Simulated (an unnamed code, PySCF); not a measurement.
C3H9NSi at 13 levels of theory: results, times and hardware

C3H9NSi (SMILES C=C[SiH2]NC) has 14 atoms, and is taken here as neutral and with spin multiplicity 1. A run at the CCSD(T)/def2-TZVPP level (292 basis functions) took 2.3 min in the unnamed code, on 4 threads of an Intel Xeon 6975P-C (Granite Rapids).

Neighbour distances include: Si–N 1.72 Å, Si–C 1.86 Å, C–N 1.45 Å, C–C 1.33 Å. Single points, computed with the unnamed code. Each run used 4 threads of an Intel Xeon 6975P-C (Granite Rapids).

Method      Basis                       Energy (hartree)  Correlation energy (hartree)  HOMO–LUMO gap (eV)  Dipole (D)  Wall time  Notes
LDA         def2-TZVPP (292 functions)  −461.29326        –                             3.86                –           1.0 s
revPBE-D4   def2-TZVPP (292 functions)  −463.96321        –                             4.01                –           1.3 s
B97M-V      def2-TZVPP (292 functions)  −463.96839        –                             4.59                –           4.5 s
r²SCAN-D4   def2-TZVPP (292 functions)  −463.91570        –                             4.45                1.14        2.7 s      also forces
HSE06-D4    def2-TZVPP (292 functions)  −463.70171        –                             5.54                –           2.1 s
PBE0-D4     def2-TZVPP (292 functions)  −463.71943        –                             6.33                –           2.0 s
r²SCAN0-D4  def2-TZVPP (292 functions)  −463.89567        –                             6.63                –           2.7 s
B2PLYP      def2-TZVPP (292 functions)  −463.77050        –                             –                   –           3.7 s      9 frozen orbitals
MP2         def2-QZVPP (568 functions)  −463.21450        −0.89376                      –                   –           17 s       9 frozen orbitals
RPA@PBE     def2-TZVPP (292 functions)  −463.67438        −1.42640                      –                   –           3.9 s      9 frozen orbitals
CCSD(T)     def2-TZVPP (292 functions)  −463.23208        −0.92884                      –                   –           2.3 min    9 frozen orbitals

With matching settings and hardware, B2PLYP/def2-TZVPP took about 3.7 times as long as LDA/def2-TZVPP, RPA@PBE/def2-TZVPP about 3.9 times and CCSD(T)/def2-TZVPP about 140 times. No ratio to LDA/def2-TZVPP is drawn for r²SCAN-D4/def2-TZVPP or MP2/def2-QZVPP, since the runs differ in settings.

Another geometry was used too. Neighbour distances include: Si–N 1.72 Å, Si–C 1.88 Å, C–N 1.44 Å, C–C 1.32 Å. NMR calculations, run with PySCF 2.14.0 (with in-house routines). Settings: density fitting. Each one ran with 1 thread of an Arm Neoverse V2.

Method  Basis                          Mean C shielding (ppm)  Mean H shielding (ppm)  HOMO–LUMO gap (eV)  Notes
revPBE  6-311+G(2d,p) (197 functions)  85.2                    27.72                   3.96                also field gradients and a triplet excitation
WP04    def2-SVP (119 functions)       91.9                    28.35                   5.49

The CCSD(T)/def2-TZVPP run was launched with:
    dft run in.yaml --threads 4 --pin off --events-out ev --progress --plain --max-ram 10444MiB

Times are wall-clock times, each measured once on a shared host, where other jobs can slow it. The unnamed code was a development build of December 2026, and later builds may differ in speed. Unless noted, its times include a search for a lower state from other starts. Results belong to these settings; their convergence is not shown here.
